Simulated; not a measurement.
# CHAlBBrCl: results and run times by method

CHAlBBrCl (SMILES [Cl][Al][C+]=[BH-]Br) has 6 atoms, and is taken here as neutral and with spin multiplicity 2. A run at the r²SCAN-D4/def2-SVP level (101 basis functions) finished in 3.9 s, on 2 threads of an Intel Xeon at 2.7 GHz. Every run below took under ten seconds.

Neighbour distances include: B–Br 1.96 Å, Al–Cl 2.02 Å, Al–C 1.86 Å, B–C 1.45 Å. Single points, computed with an electronic-structure code. Settings: unrestricted. Each run used 2 threads of an Intel Xeon at 2.7 GHz.

| Method | Basis | Energy (hartree) | Wall time | Notes |
| --- | --- | --- | --- | --- |
| r²SCAN-D4 | def2-SVP (101 functions) | −3339.64628 | 3.9 s | no search from other starts |
| HF | STO-3G (47 functions) | −3300.60510 | 1.4 s |  |

No ratio is drawn from the two times, since the runs differ in settings.

The r²SCAN-D4/def2-SVP run was launched with `dft run input.yaml --threads 2 --pin off --max-ram 4350MiB --events-out events.jsonl --progress --plain --runs-dir runs`.

Each time is the wall time of a single run on a host shared with other jobs, which makes it rough. The program was a development build of December 2026, and later builds may differ in speed. Unless noted, its times include a search for a lower state from other starts. The results hold for the settings shown, and need not be converged.
